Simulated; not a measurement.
# The cost of calculations on CH3ClSi2

CH3ClSi2 has 7 atoms, and is taken here as neutral and with spin multiplicity 1. A run at the CCSD(T)/def2-TZVPP level (199 basis functions) finished in 52 s, on 2 threads of an Arm Neoverse V2. Every run below took under a minute.

Neighbour distances include: Si–Cl 2.45 Å, Si–Si 2.36 Å, C–Cl 1.78 Å, Si–C 1.73 Å. Single points, computed with an electronic-structure code. Settings: def2-TZVPP (199 functions). Each run used 2 threads of an Arm Neoverse V2.
- PBE-D4: 2.4 s; energy −1078.50458 hartree
- r²SCAN-D4: 6.0 s; energy −1078.91886 hartree
- B3LYP-D4: 3.2 s; energy −1079.09474 hartree
- PBE0-D4: 3.8 s; energy −1078.59041 hartree, HOMO–LUMO gap 4.58 eV
- ωB97M-V: 11 s; energy −1078.94392 hartree
- CCSD(T) (16 frozen orbitals): 52 s; energy −1077.55245 hartree, correlation energy −0.66419 hartree

At the same numerical settings on the same kind of machine, r²SCAN-D4 took about 2.5 times as long as PBE-D4, ωB97M-V about 4.6 times and CCSD(T) about 21 times.

The CCSD(T) run was launched with `dft run in.yaml --threads 2 --pin off --events-out ev --progress --plain --max-ram 4352MiB`.

Times are wall-clock times, each measured once on a host shared with other jobs, which makes it rough. The times of the program are those of a development build of December 2026. Unless noted, its times include a search for a lower state from other starts. The results hold for the settings shown, and need not be converged.
